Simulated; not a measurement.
How long does r²SCAN take for C2H5BBe?

C2H5BBe (SMILES [BeH][CH]=CB) has 9 atoms, and is taken here as neutral and with spin multiplicity 1. A run at the r²SCAN-D4/def2-SVP level (76 basis functions) took 1.5 s, on 1 thread of an Arm Neoverse V2. Every run below took under ten seconds.

Neighbour distances include: C–C 1.36 Å, B–C 1.53 Å, Be–C 1.71 Å, C–H 1.09 Å. Single points, run with an electronic-structure code. Hardware for each run: 1 thread of an Arm Neoverse V2.

Method     Basis                    Energy (hartree)  Wall time  Notes
r²SCAN-D4  def2-SVP (76 functions)  −118.56873        1.5 s      no search from other starts
HF         STO-3G (25 functions)    −116.46023        0.12 s

No cost ratio is given, since the runs differ in settings.

The r²SCAN-D4/def2-SVP run was launched with:
    dft run input.yaml --threads 1 --pin off --max-ram 2610MiB --events-out events.jsonl --progress --plain --runs-dir runs

Times are wall-clock times, each measured once on a shared host, where other jobs can slow it. The program was a development build of December 2026, and later builds may differ in speed. Unless noted, its times include a search for a lower state from other starts. Results belong to these settings; their convergence is not shown here.
